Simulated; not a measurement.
# HfTe2: results and run times by method

HfTe2 has 3 atoms, and is taken here as neutral and with spin multiplicity 3, which need not be its ground state. A run at the RPA@PBE/def2-TZVP level (140 basis functions) needed 24 s, on 4 threads of an Arm Neoverse V2, building on an earlier run.

Neighbour distances: Hf–Te 2.76 Å, Te–Te 2.81 Å. Single points, run with an electronic-structure code. Settings: def2-TZVP (140 functions); unrestricted; no search from other starts; core potential; started from an earlier run. Hardware for each run: 4 threads of an Arm Neoverse V2.

| Method | Energy (hartree) | Correlation energy (hartree) | Wall time | Notes |
| --- | --- | --- | --- | --- |
| LDA | −583.18291 | – | 3.8 s |  |
| PBE-D4 | −584.07904 | – | 16 s |  |
| r²SCAN-D4 | −584.29330 | – | 21 s |  |
| B3LYP-D4 | −584.25578 | – | 9.5 s |  |
| CAM-B3LYP-D4 | −583.99521 | – | 12 s |  |
| PBE0-D4 | −584.07493 | – | 16 s |  |
| MP2 | −582.65044 | −1.14472 | 7.0 s | 8 frozen orbitals |
| RPA@PBE | −582.95990 | −1.53563 | 24 s | 8 frozen orbitals |

No ratio to PBE-D4 is drawn for the higher levels, because of a start from an earlier run.

The RPA@PBE run was launched with `dft run in.yaml --threads 4 --pin off --events-out ev --progress --plain --max-ram 3916MiB`.

Times are wall-clock times, each measured once on a host shared with other jobs, which makes it rough. The program was a development build of December 2026, and later builds may differ in speed. Results belong to these settings; their convergence is not shown here.
